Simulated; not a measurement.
# How long does CCSD(T) take for C7H8S?

C7H8S has 16 atoms, and is taken here with a charge of +1 and with spin multiplicity 2. A run at the CCSD(T)/def2-TZVPP level (371 basis functions) finished in 3.1 min, on one NVIDIA H100 GPU and 2 threads of an AMD EPYC 7R13 (Zen 3). Every run below took under five minutes.

Neighbour distances: C–S 1.82 Å, C–C 1.38 to 1.50 Å, S–H 1.34 Å, C–H 1.08 to 1.09 Å. Single points, computed with an electronic-structure code. Settings: unrestricted. Hardware for each run: one NVIDIA H100 GPU and 2 threads of an AMD EPYC 7R13 (Zen 3).

| Method | Basis | Energy (hartree) | Correlation energy (hartree) | Wall time | Notes |
| --- | --- | --- | --- | --- | --- |
| PBE-D4 | def2-TZVPP (371 functions) | −669.04299 | – | 9.0 s |  |
| r²SCAN-D4 | def2-TZVPP (371 functions) | −669.37222 | – | 12 s |  |
| B3LYP-D4 | def2-TZVPP (371 functions) | −669.60262 | – | 22 s |  |
| PBE0-D4 | def2-TZVPP (371 functions) | −669.09589 | – | 12 s |  |
| ωB97M-V | def2-TZVPP (371 functions) | −669.39924 | – | 24 s |  |
| B2PLYP | def2-TZVPP (371 functions) | −669.17429 | – | 33 s | 12 frozen orbitals |
| MP2 | def2-QZVPP (709 functions) | −668.42862 | −1.31221 | 42 s | 12 frozen orbitals |
| CCSD(T) | def2-TZVPP (371 functions) | −668.45810 | −1.36430 | 3.1 min | 12 frozen orbitals |

No ratio to PBE-D4/def2-TZVPP is drawn for the higher levels, because of different settings or searches for a lower state. The T1 diagnostic reaches 0.045, so coupled cluster is less dependable here than usual.

The CCSD(T)/def2-TZVPP run was launched with `dft run in.yaml --threads 2 --pin off --events-out ev --progress --plain --max-ram 32768MiB --backend cuda --devices 0, --max-vram 18GiB`.

Each time is the wall time of a single run on a shared host, where other jobs can slow it. Other jobs may have used the GPU too. The program was a development build of December 2026, and later builds may differ in speed. Unless noted, its times include a search for a lower state from other starts. The results hold for the settings shown, and need not be converged.
